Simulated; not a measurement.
# What HF and r²SCAN cost for CHBN

CHBN (SMILES [CH+]=[B-]=[N-]) has 4 atoms, and is taken here with a charge of −1 and with spin multiplicity 1. A run at the r²SCAN-D4/def2-SVPD level (68 basis functions) took 0.58 s, on 2 threads of an Arm Neoverse V2. Every run below took under ten seconds.

Neighbour distances: B–N 1.28 Å, B–C 1.50 Å, C–H 1.13 Å. Single points, computed with an electronic-structure code. Each one ran with 2 threads of an Arm Neoverse V2.
- r²SCAN-D4 (def2-SVPD, 68 functions; no search from other starts): 0.58 s; energy −118.02861 hartree
- HF (STO-3G, 16 functions): 0.06 s; energy −115.76287 hartree

No ratio is drawn from the two times, since the runs differ in settings.

The r²SCAN-D4/def2-SVPD run was launched with `dft run input.yaml --threads 2 --pin off --max-ram 4350MiB --events-out events.jsonl --progress --plain --runs-dir runs`.

Times are wall-clock times, each measured once on a host shared with other jobs, which makes it rough. The program was a development build of December 2026, and later builds may differ in speed. Unless noted, its times include a search for a lower state from other starts. Results belong to these settings; their convergence is not shown here.
